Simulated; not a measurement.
# The cost of calculations on SeS

SeS has 2 atoms, and is taken here with a charge of +1 and with spin multiplicity 2. A run at the CCSD(T)/def2-QZVPP level (159 basis functions) took 19 s, on one NVIDIA H100 GPU and 2 threads of an AMD EPYC 7R13 (Zen 3).

Neighbour distances: Se–S 2.03 Å. Single points, run with an electronic-structure code. Settings: unrestricted.

| Method | Basis | Energy (hartree) | Correlation energy (hartree) | Wall time | Hardware | Notes |
| --- | --- | --- | --- | --- | --- | --- |
| PBE-D4 | def2-TZVPP (90 functions) | −2798.89223 | – | 2.9 s | 2 threads, AMD EPYC 7R13 (Zen 3) |  |
| r²SCAN-D4 | def2-TZVPP (90 functions) | −2799.37000 | – | 7.0 s | 2 threads, AMD EPYC 7R13 (Zen 3) |  |
| B3LYP-D4 | def2-TZVPP (90 functions) | −2799.46342 | – | 4.2 s | 2 threads, AMD EPYC 7R13 (Zen 3) |  |
| PBE0-D4 | def2-TZVPP (90 functions) | −2798.98398 | – | 3.9 s | 2 threads, AMD EPYC 7R13 (Zen 3) |  |
| ωB97M-V | def2-TZVPP (90 functions) | −2799.25053 | – | 15 s | 2 threads, AMD EPYC 7R13 (Zen 3) |  |
| B2PLYP | def2-TZVPP (90 functions) | −2798.90414 | – | 7.0 s | 2 threads, AMD EPYC 7R13 (Zen 3) | 14 frozen orbitals |
| MP2 | 6-31G (40 functions) | −2796.84036 | −0.21840 | 5.5 s | 2 threads, AMD EPYC 7R13 (Zen 3) | 14 frozen orbitals; also forces |
| CCSD(T) | def2-TZVPP (90 functions) | −2797.50421 | −0.43094 | 17 s | 2 threads, AMD EPYC 7R13 (Zen 3) | 14 frozen orbitals |
| CCSD(T) | def2-QZVPP (159 functions) | −2797.85660 | −0.72396 | 19 s | 1 × NVIDIA H100 + 2 threads, AMD EPYC 7R13 (Zen 3) | 14 frozen orbitals |

No ratio to PBE-D4/def2-TZVPP is drawn for the higher levels, because of different hardware or settings or searches for a lower state. ⟨S²⟩ of the unrestricted determinant reaches 1.46, against 0.75 for a pure spin state. The T1 diagnostic reaches 0.064, so coupled cluster is less dependable here than usual. A busy host probably lengthened the runs of MP2/6-31G and CCSD(T)/def2-QZVPP.

The CCSD(T)/def2-QZVPP run was launched with `dft run in.yaml --threads 2 --pin off --events-out ev --progress --plain --max-ram 32768MiB --backend cuda --devices 0, --max-vram 18GiB`.

Times are wall-clock times, each measured once on a shared host, where other jobs can slow it. Other jobs may have used the GPU too. The program was a development build of December 2026, and later builds may differ in speed. Unless noted, its times include a search for a lower state from other starts. The results hold for the settings shown, and need not be converged.
